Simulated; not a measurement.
# Timings for MgNb4VO12: PBE and r²SCAN

The system is a periodic cell of composition MgNb4VO12. A run at the r²SCAN level (18 atoms, 6×6×5 k mesh) took 14 min, on 2 threads of an Intel Xeon Platinum 8259CL (Cascade Lake).

Cell: 18 atoms, space group P1, edges of 5.282, 5.654 and 7.770 Å, angles of 94.4°, 90.8° and 90.1°, 12.85 Å³ per atom. Single points with forces, stress, populations and field gradients, computed with an electronic-structure code. Settings: a 6×6×5 k mesh; spin-polarised. Hardware for each run: 2 threads of an Intel Xeon Platinum 8259CL (Cascade Lake).

| Method | Basis | Gap (eV) | Pressure (GPa) | Largest force (eV/Å) | Net moment (μB) | Wall time | Notes |
| --- | --- | --- | --- | --- | --- | --- | --- |
| PBE+U | PAW, 420 eV | 0.77 | −4.6 | 0.563 | 3.00 | 7.8 min | U = 3.1 eV on V |
| r²SCAN | PAW, 500 eV | 0.37 | −9.4 | 0.683 | 3.00 | 14 min |  |

No cost ratio is given, since the runs differ in settings. The forces show that the atoms are well away from equilibrium.

The r²SCAN run was launched with `dft run input.yaml --threads 2 --pin off --max-ram 5120MiB --backend cpu --events-out ev --progress --plain --runs-dir out`.

Times are wall-clock times, each measured once on a shared host, where other jobs can slow it. The times of the program are those of a development build of December 2026. With spin, its times can include a search for a lower state. Gaps are read on the k mesh, which can miss the band edges. The results hold for the settings shown, and need not be converged.
